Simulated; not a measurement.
# GaSi2H3 at 2 levels of theory: results, times and hardware

GaSi2H3 (SMILES [SiH]1=[SiH][GaH]1) has 6 atoms, and is taken here as neutral and with spin multiplicity 1. A run at the r²SCAN-D4/def2-SVP level (83 basis functions) needed 6.3 s, on 1 thread of an AMD EPYC (Zen 3). Every run below took under ten seconds.

Neighbour distances: Ga–Si 2.56 to 2.57 Å, Si–Si 2.38 Å, Ga–H 1.84 Å, Si–H 1.56 to 1.57 Å. Single points, run with an electronic-structure code. Each one ran with 1 thread of an AMD EPYC (Zen 3).
- r²SCAN-D4 (def2-SVP, 83 functions; no search from other starts): 6.3 s; energy −2505.02016 hartree, HOMO–LUMO gap 0.16 eV
- HF (STO-3G, 39 functions): 6.0 s; energy −2473.56765 hartree

No cost ratio is given, since the runs differ in settings.

The r²SCAN-D4/def2-SVP run was launched with `dft run input.yaml --threads 1 --pin off --max-ram 2610MiB --events-out events.jsonl --progress --plain --runs-dir runs`.

Each time is the wall time of a single run on a shared host, where other jobs can slow it. The program was a development build of December 2026, and later builds may differ in speed. Unless noted, its times include a search for a lower state from other starts. Results belong to these settings; their convergence is not shown here.
